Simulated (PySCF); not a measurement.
# How long does PBE0 take for C4H8F2Si?

C4H8F2Si (SMILES FC1C[SiH2]CC1F) has 15 atoms, and is taken here as neutral and with spin multiplicity 1. An NMR calculation at the PBE0/def2-SVP level (142 basis functions) took 38 s in PySCF, on 1 thread of an AMD EPYC.

Neighbour distances include: Si–C 1.90 Å, C–F 1.37 Å, C–C 1.52 to 1.53 Å, Si–H 1.49 Å. NMR calculations, run with PySCF 2.14.0 (with in-house routines). Settings: density fitting. Hardware for each run: 1 thread of an AMD EPYC.

| Method | Basis | Mean C shielding (ppm) | Mean H shielding (ppm) | HOMO–LUMO gap (eV) | Wall time | Notes |
| --- | --- | --- | --- | --- | --- | --- |
| PBE0 | def2-SVP (142 functions) | 142.6 | 28.65 | 9.65 | 38 s |  |
| ωB97X-D | pcSseg-1 (166 functions) | 130.3 | 28.47 | 13.21 | 50 s | continuum solvent, chloroform |

No cost ratio is given, since the runs differ in settings.

Each time is the wall time of a single run on a shared host, where other jobs can slow it. The results hold for the settings shown, and need not be converged.
